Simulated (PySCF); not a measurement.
# Timings for C7F6O2: ωB97X-D and PBE0

C7F6O2 (SMILES Fc1c(F)c(F)c(F)c(F)c1F.O=C=O) has 15 atoms, and is taken here as neutral and with spin multiplicity 1. An NMR calculation at the PBE0/pcSseg-1 level (255 basis functions) needed 76 s in PySCF, on 1 thread of an Intel Xeon 6975P-C (Granite Rapids). Every run below took under five minutes.

Neighbour distances: C–F 1.33 Å, C–O 1.14 to 1.15 Å, C–C 1.39 Å. No bond of normal length joins C6F6 and CO2, which come within 2.89 Å. NMR calculations, run with PySCF 2.14.0 (with in-house routines). Settings: density fitting. Hardware for each run: 1 thread of an Intel Xeon 6975P-C (Granite Rapids).

| Method | Basis | Mean C shielding (ppm) | HOMO–LUMO gap (eV) | Wall time | Notes |
| --- | --- | --- | --- | --- | --- |
| PBE0 | pcSseg-1 (255 functions) | 40.5 | 6.92 | 76 s | also field gradients |
| ωB97X-D | pcSseg-0 (135 functions) | 35.2 | 10.34 | 36 s |  |

No cost ratio is given, since the runs differ in settings.

Times are wall-clock times, each measured once on a shared host, where other jobs can slow it. The results hold for the settings shown, and need not be converged.
